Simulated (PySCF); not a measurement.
# Timings for C4H5F3O: BHandHLYP and PBE0

C4H5F3O (SMILES C=C(CO)C(F)(F)F) has 13 atoms, and is taken here as neutral and with spin multiplicity 1. A TDDFT calculation at the PBE0/def2-SVPD level (212 basis functions) finished in 34 s in PySCF, on 1 thread of an Arm Neoverse V2. Every run below took under a minute.

Neighbour distances include: C–F 1.34 to 1.35 Å, C–O 1.40 Å, C–C 1.32 to 1.51 Å, O–H 0.96 Å. TDDFT calculations with polarisability, computed with PySCF 2.14.0 (with in-house routines). Settings: density fitting. Hardware for each run: 1 thread of an Arm Neoverse V2.

| Method | Basis | Lowest singlet excitation (eV) | HOMO–LUMO gap (eV) | Wall time | Notes |
| --- | --- | --- | --- | --- | --- |
| BHandHLYP | 6-311G** (174 functions) | 7.59 | 10.00 | 26 s | 6 singlets |
| PBE0 | def2-SVPD (212 functions) | 6.53 | 7.61 | 34 s | 6 singlets and 2 triplets |

No cost ratio is given, since the runs differ in settings.

Each time is the wall time of a single run on a host shared with other jobs, which makes it rough. Results belong to these settings; their convergence is not shown here.
